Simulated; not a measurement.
# What PBE and B2PLYP cost for Cu3O3

Cu3O3 has 6 atoms, and is taken here with a charge of −1 and with spin multiplicity 3, which need not be its ground state. A run at the B2PLYP/def2-TZVPD level (264 basis functions) needed 37 s, on 4 threads of an Intel Xeon 6975P-C (Granite Rapids), building on an earlier run. Every run below took under a minute.

Neighbour distances: Cu–Cu 2.47 to 2.63 Å, Cu–O 1.80 to 1.87 Å. Single points, run with an electronic-structure code. Settings: def2-TZVPD (264 functions); unrestricted; no search from other starts. Each run used 4 threads of an Intel Xeon 6975P-C (Granite Rapids).

| Method | Energy (hartree) | Wall time | Notes |
| --- | --- | --- | --- |
| PBE-D4 | −5146.53429 | 12 s | started from an earlier run |
| PBE0-D4 | −5146.44522 | 39 s |  |
| B2PLYP | −5146.37284 | 37 s | 30 frozen orbitals; started from an earlier run |

No ratio to PBE-D4 is drawn for PBE0-D4 or B2PLYP, because of different settings or a start from an earlier run.

The B2PLYP run was launched with `dft run in.yaml --threads 4 --pin off --events-out ev --progress --plain --max-ram 4787MiB`.

Times are wall-clock times, each measured once on a shared host, where other jobs can slow it. The program was a development build of December 2026, and later builds may differ in speed. The results hold for the settings shown, and need not be converged.
